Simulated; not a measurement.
# What r²SCAN and CCSD(T) cost for C6H8N2

C6H8N2 (SMILES Nc1cccc(N)c1) has 16 atoms, and is taken here as neutral and with spin multiplicity 1. A run at the CCSD(T)/def2-SVP level (152 basis functions) finished in 77 s, on 2 threads of an Arm Neoverse V2. Every run below took under five minutes.

Neighbour distances: C–N 1.39 Å, C–C 1.39 to 1.41 Å, N–H 1.01 Å, C–H 1.09 to 1.10 Å. Single points, run with an electronic-structure code. Hardware for each run: 2 threads of an Arm Neoverse V2.
- MP2 (def2-TZVPP, 360 functions; 8 frozen orbitals): 20 s; energy −342.26580 hartree, correlation energy −1.36937 hartree
- CCSD(T) (def2-SVP, 152 functions; 8 frozen orbitals): 77 s; energy −341.73308 hartree, correlation energy −1.21534 hartree

No cost ratio is given, since the runs differ in settings.

Another geometry was used too. Neighbour distances: C–N 1.39 Å, C–C 1.38 to 1.40 Å, N–H 1.01 Å, C–H 1.08 Å. Single point, run with an electronic-structure code. Settings: def2-SVP (152 functions); no search from other starts. r²SCAN-D4 took 3.3 s on 2 threads of an Arm Neoverse V2. Result: energy −342.52086 hartree, HOMO–LUMO gap 4.37 eV.

The CCSD(T)/def2-SVP run was launched with `dft run input.yaml --threads 2 --pin off --max-ram 5220MiB --events-out events.jsonl --progress --plain --runs-dir runs`.

Each time is the wall time of a single run on a shared host, where other jobs can slow it. The program was a development build of December 2026, and later builds may differ in speed. Unless noted, its times include a search for a lower state from other starts. Results belong to these settings; their convergence is not shown here.
